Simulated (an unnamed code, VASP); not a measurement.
YSn7O16 at 3 levels of theory: results, times and hardware

The system is a supercell of composition YSn7O16 with a charge of +1 per cell. A run at the HSE06 level (24 atoms, 1×1×1 shifted k mesh) finished in 73 s in the unnamed code, on 8 threads of an Intel Xeon Platinum 8375C (Ice Lake), building on an earlier run.

Cell: 24 atoms, edges of 6.827, 6.827 and 6.476 Å, angles of 90°, 12.58 Å³ per atom. Single points with forces, computed with the unnamed code. Settings: a 1×1×1 shifted k mesh; spin-polarised; total moment held. Each one ran with 8 threads of an Intel Xeon Platinum 8375C (Ice Lake).

Method  Basis                         Gap (eV)  Largest force (eV/Å)  Net moment (μB)  Wall time  Notes
PBE     PAW (an earlier set), 550 eV  none      0.024                 2.00             6.0 s
r²SCAN  PAW (an earlier set), 500 eV  0.12      0.364                 2.00             10 s
HSE06   PAW (an earlier set), 420 eV  0.73      1.245                 2.00             73 s       started from an earlier run; also populations, field gradients and analysis of states

No ratio to PBE is drawn for r²SCAN or HSE06, since the runs differ in settings. At one k point in this cell, the results of HSE06 may be off.

Cell: 24 atoms, edges of 6.827, 6.827 and 6.476 Å, angles of 90°, 12.58 Å³ per atom. Its atoms' positions may differ from those above. Single points with forces and stress, run with VASP 6.6.1. Settings: a 1×1×1 shifted k mesh; no spin polarisation; symmetry off. Each one ran with 1 MPI rank on an AMD EPYC (Zen 5).

Method  Basis                        Largest force (eV/Å)  Notes
PBE     PAW (O, Sn_d, Y_sv), 520 eV  0.068
r²SCAN  PAW (O, Sn_d, Y_sv), 580 eV  0.256                 also fields on a grid
HSE06   PAW (O, Sn_d, Y_sv), 520 eV  0.333                 PRECFOCK = Fast

The HSE06 (unnamed code) run was launched with:
    dft run input.yaml --threads 8 --pin off --max-ram 19783MiB --backend cpu --events-out ev --progress --plain --runs-dir out

Times are wall-clock times, each measured once on a host shared with other jobs, which makes it rough. The times of the unnamed code are those of a development build of December 2026. With spin, its times can include a search for a lower state. Gaps lie between the cell's highest filled and lowest empty level on the k mesh. The 1×1×1 mesh is coarse, and a denser one would cost more. Results belong to these settings; their convergence is not shown here.
